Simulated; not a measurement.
C3H8O: results and run times by method

C3H8O (SMILES C=C.CO) has 12 atoms, and is taken here as neutral and with spin multiplicity 1. A geometry optimisation at the B3LYP-D4/def2-TZVPP level (236 basis functions) needed 6.5 min, on 4 threads of an Arm Neoverse N1. Every run below took under ten minutes.

Neighbour distances at the start: C–O 1.42 Å, C–C 1.34 Å, O–H 0.97 Å, C–H 1.10 to 1.12 Å. No bond of normal length joins C2H4 and CH4O, which come within 2.34 Å. Geometry optimisations, run with an electronic-structure code.

Method     Basis                       Energy (hartree)  Dipole (D)  Wall time  Hardware
PBE-D4     def2-SVP (96 functions)     −193.91006        1.56        11 s       4 threads, Intel Xeon Platinum 8488C (Sapphire Rapids)
r²SCAN-D4  def2-TZVPP (236 functions)  −194.27454        1.96        5.2 min    4 threads, Arm Neoverse N1
HF         STO-3G (28 functions)       −190.62466        1.72        14 s       4 threads, Intel Xeon Platinum 8488C (Sapphire Rapids)
B3LYP-D4   def2-TZVPP (236 functions)  −194.41477        1.97        6.5 min    4 threads, Arm Neoverse N1
PBE0-D4    def2-TZVPP (236 functions)  −194.16192        1.96        1.8 min    4 threads, AMD EPYC 9R45 (Zen 5)

No ratio to PBE-D4/def2-SVP is drawn for r²SCAN-D4/def2-TZVPP, B3LYP-D4/def2-TZVPP or PBE0-D4/def2-TZVPP, since the runs differ in hardware and settings.

The B3LYP-D4/def2-TZVPP run was launched with:
    dft run input.yaml --threads 4 --pin off --max-ram 10240MiB --backend cpu --events-out ev --progress --plain --runs-dir out

Times are wall-clock times, each measured once on a host shared with other jobs, which makes it rough. The program was a development build of December 2026, and later builds may differ in speed. Unless noted, its times include a search for a lower state from other starts. Results belong to these settings; their convergence is not shown here.
